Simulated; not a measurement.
# C2H5Cl2Ga at 2 levels of theory: results, times and hardware

C2H5Cl2Ga (SMILES [CH3][Ga]([Cl])[CH2]Cl) has 10 atoms, and is taken here as neutral and with spin multiplicity 1. A run at the CCSD(T)/def2-SVP level (121 basis functions) took 18 s, on 2 threads of an Intel Xeon Platinum 8259CL (Cascade Lake). Every run below took under a minute.

Neighbour distances: Ga–Cl 2.17 Å, Ga–C 1.95 to 1.97 Å, C–Cl 1.81 Å, C–H 1.10 Å. Single points, run with an electronic-structure code. Hardware for each run: 2 threads of an Intel Xeon Platinum 8259CL (Cascade Lake).

| Method | Basis | Energy (hartree) | Correlation energy (hartree) | Wall time | Notes |
| --- | --- | --- | --- | --- | --- |
| MP2 | def2-TZVPP (264 functions) | −2921.97057 | −0.95409 | 10 s | 21 frozen orbitals |
| CCSD(T) | def2-SVP (121 functions) | −2921.19176 | −0.82733 | 18 s | 21 frozen orbitals |

No ratio is drawn from the two times, since the runs differ in settings.

The CCSD(T)/def2-SVP run was launched with `dft run input.yaml --threads 2 --pin off --max-ram 5220MiB --events-out events.jsonl --progress --plain --runs-dir runs`.

Each time is the wall time of a single run on a host shared with other jobs, which makes it rough. The program was a development build of December 2026, and later builds may differ in speed. Unless noted, its times include a search for a lower state from other starts. Results belong to these settings; their convergence is not shown here.
